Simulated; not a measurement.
# The cost of calculations on C3H9ClO3Sn

C3H9ClO3Sn has 17 atoms, and is taken here with a charge of +1 and with spin multiplicity 2. A run at the PBE0-D4/def2-TZVP level (327 basis functions) finished in 3.1 min, on 4 threads of an Intel Xeon at 2.5 GHz.

Neighbour distances: Sn–Cl 2.35 Å, Sn–O 1.96 Å, C–O 1.41 Å, C–H 1.10 to 1.11 Å. Single points, run with an electronic-structure code. Settings: def2-TZVP (327 functions); unrestricted; no search from other starts; core potential. Each one ran with 4 threads of an Intel Xeon at 2.5 GHz.
- LDA (started from an earlier run): 12 s; energy −1015.21750 hartree
- PBE-D4 (started from an earlier run): 19 s; energy −1019.20585 hartree
- PBE0-D4: 3.1 min; energy −1019.23347 hartree

No ratio to PBE-D4 is drawn for PBE0-D4, since the runs differ in settings.

The PBE0-D4 run was launched with `dft run in.yaml --threads 4 --pin off --events-out ev --progress --plain --max-ram 4787MiB`.

Each time is the wall time of a single run on a host shared with other jobs, which makes it rough. The program was a development build of December 2026, and later builds may differ in speed. The results hold for the settings shown, and need not be converged.
